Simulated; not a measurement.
# The cost of calculations on Si3H2ClF

Si3H2ClF has 7 atoms, and is taken here with a charge of +1 and with spin multiplicity 2. A run at the CCSD(T)/def2-SVP level (96 basis functions) needed 17 s, on 2 threads of an Intel Xeon Platinum 8259CL (Cascade Lake).

Neighbour distances: Si–Cl 2.19 to 2.36 Å, Si–Si 2.28 to 2.41 Å, Si–F 1.60 Å, Si–H 1.48 to 1.49 Å. Single points, computed with an electronic-structure code. Settings: unrestricted. Each run used 2 threads of an Intel Xeon Platinum 8259CL (Cascade Lake).

| Method | Basis | Energy (hartree) | Correlation energy (hartree) | Wall time | Notes |
| --- | --- | --- | --- | --- | --- |
| PBE0 | def2-TZVPD (233 functions) | −1428.95221 | – | 24 s | also forces |
| MP2 | def2-TZVPP (227 functions) | −1427.48932 | −0.73522 | 22 s | 21 frozen orbitals |
| CCSD(T) | def2-SVP (96 functions) | −1426.77577 | −0.62989 | 17 s | 21 frozen orbitals |

No ratio to PBE0/def2-TZVPD is drawn for MP2/def2-TZVPP or CCSD(T)/def2-SVP, since the runs differ in settings.

The CCSD(T)/def2-SVP run was launched with `dft run input.yaml --threads 2 --pin off --max-ram 4350MiB --events-out events.jsonl --progress --plain --runs-dir runs`.

Times are wall-clock times, each measured once on a shared host, where other jobs can slow it. The times of the program are those of a development build of December 2026. Unless noted, its times include a search for a lower state from other starts. The results hold for the settings shown, and need not be converged.
